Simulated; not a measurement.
How long does CCSD(T) take for C3H5NO2?

C3H5NO2 (SMILES C=C(O)C(=N)O) has 11 atoms, and is taken here as neutral and with spin multiplicity 1. A run at the CCSD(T)/def2-TZVPP level (256 basis functions) needed 3.7 min, on 4 threads of an Arm Neoverse V2. Every run below took under five minutes.

Neighbour distances include: C–O 1.35 Å, C–N 1.26 Å, C–C 1.33 to 1.49 Å, O–H 0.96 to 0.97 Å. Single points, run with an electronic-structure code. Each run used 4 threads of an Arm Neoverse V2.

Method     Basis                       Energy (hartree)  Correlation energy (hartree)  HOMO–LUMO gap (eV)  Dipole (D)  Wall time  Notes
LDA        def2-TZVPP (256 functions)  −320.06146        –                             3.67                –           1.1 s
BLYP-D4    def2-TZVPP (256 functions)  −322.57510        –                             3.71                –           1.9 s
B97M-V     def2-TZVPP (256 functions)  −322.58889        –                             4.19                –           8.5 s
r²SCAN-D4  def2-TZVPP (256 functions)  −322.47174        –                             4.07                0.59        4.5 s      also forces
HSE06-D4   def2-TZVPP (256 functions)  −322.26783        –                             5.06                –           2.8 s
LC-ωPBE    def2-TZVPP (256 functions)  −322.43092        –                             10.78               –           2.4 s
PBE0-D4    def2-TZVPP (256 functions)  −322.28408        –                             5.84                –           2.7 s
B2PLYP     def2-TZVPP (256 functions)  −322.39812        –                             –                   –           6.5 s      6 frozen orbitals
MP2        def2-QZVPP (492 functions)  −322.04823        −1.23709                      –                   –           26 s       6 frozen orbitals
RPA@PBE    def2-TZVPP (256 functions)  −322.52149        −1.79258                      –                   –           6.0 s      6 frozen orbitals
CCSD(T)    def2-TZVPP (256 functions)  −322.02284        −1.22613                      –                   –           3.7 min    6 frozen orbitals
CCSDT      STO-3G (35 functions)       −316.84134        −0.38028                      –                   –           2.7 s      6 frozen orbitals

At the same numerical settings on the same kind of machine, B2PLYP/def2-TZVPP took about 5.7 times as long as LDA/def2-TZVPP, RPA@PBE/def2-TZVPP about 5.2 times and CCSD(T)/def2-TZVPP about 190 times. No ratio to LDA/def2-TZVPP is drawn for r²SCAN-D4/def2-TZVPP, MP2/def2-QZVPP or CCSDT/STO-3G, since the runs differ in settings.

The CCSD(T)/def2-TZVPP run was launched with:
    dft run in.yaml --threads 4 --pin off --events-out ev --progress --plain --max-ram 10444MiB

Times are wall-clock times, each measured once on a host shared with other jobs, which makes it rough. The times of the program are those of a development build of December 2026. Unless noted, its times include a search for a lower state from other starts. Results belong to these settings; their convergence is not shown here.
